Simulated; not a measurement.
# What PBE and r²SCAN cost for NiF4

The system is a crystal of composition NiF4. A run at the r²SCAN level (5 atoms, 12×12×12 k mesh) needed 3.2 min, on 1 thread of an Arm Neoverse V1. Every run below took under five minutes.

Starting cell: 5 atoms, space group I4/mmm, edges of 4.459 Å, angles of 131.1°, 131.1° and 71.7°, 9.86 Å³ per atom. Relaxation of cell and atoms, computed with an electronic-structure code. Further output: populations. Settings: plane waves to 420 eV with PAW; a 5×5×5 k mesh; spin-polarised. PBE took 80 s on 1 thread of an Arm Neoverse V1. Result: relaxed volume 12.79 Å³/atom, no gap, net moment 0.84 μB.

Another cell: 5 atoms, space group I4/mmm, edges of 5.372 Å, angles of 138.8°, 138.8° and 59.6°, 13.30 Å³ per atom. Single point with forces, stress and populations, run with an electronic-structure code. Settings: plane waves to 500 eV with PAW; a 12×12×12 k mesh; spin-polarised. r²SCAN took 3.2 min on 1 thread of an Arm Neoverse V1. Result: no gap, pressure −4.9 GPa, largest force 0.386 eV/Å, net moment 1.37 μB.

The r²SCAN run was launched with `dft run input.yaml --threads 1 --pin off --max-ram 2560MiB --backend cpu --events-out ev --progress --plain --runs-dir out`.

Times are wall-clock times, each measured once on a shared host, where other jobs can slow it. The program was a development build of December 2026, and later builds may differ in speed. With spin, its times can include a search for a lower state. The 5×5×5 mesh is coarse, and a denser one would cost more. Some runs may not have reached the lowest state. The results hold for the settings shown, and need not be converged.
